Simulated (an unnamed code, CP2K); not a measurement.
# The cost of calculations on HfCuSiAs

The system is a crystal of composition HfCuSiAs. A relaxation of cell and atoms at the r²SCAN level (8 atoms, 10×10×4 k mesh) finished in 11 min in the unnamed code, on 1 thread of an Arm Neoverse V2.

Starting cell: 8 atoms, space group P4/nmm, edges of 3.655, 3.655 and 9.571 Å, angles of 90°, 15.98 Å³ per atom. Relaxation of cell and atoms, run with the unnamed code. Settings: plane waves to 500 eV with PAW; a 10×10×4 k mesh; no spin polarisation. r²SCAN took 11 min on 1 thread of an Arm Neoverse V2. Result: relaxed volume 15.87 Å³/atom, no gap.

The cell is the same as at the start above. Single point with forces and stress, computed with CP2K 2026.2. Settings: Gaussian basis TZVP-MOLOPT-PBE-GTH; a 7×7×3 k mesh; no spin polarisation; PBE. Result: no gap, pressure 1.3 GPa, largest force 0.166 eV/Å.

The r²SCAN run was launched with `dft run input.yaml --threads 1 --pin off --max-ram 2560MiB --backend cpu --events-out ev --progress --plain --runs-dir out`.

Times are wall-clock times, each measured once on a shared host, where other jobs can slow it. The unnamed code was a development build of December 2026, and later builds may differ in speed. The results hold for the settings shown, and need not be converged.
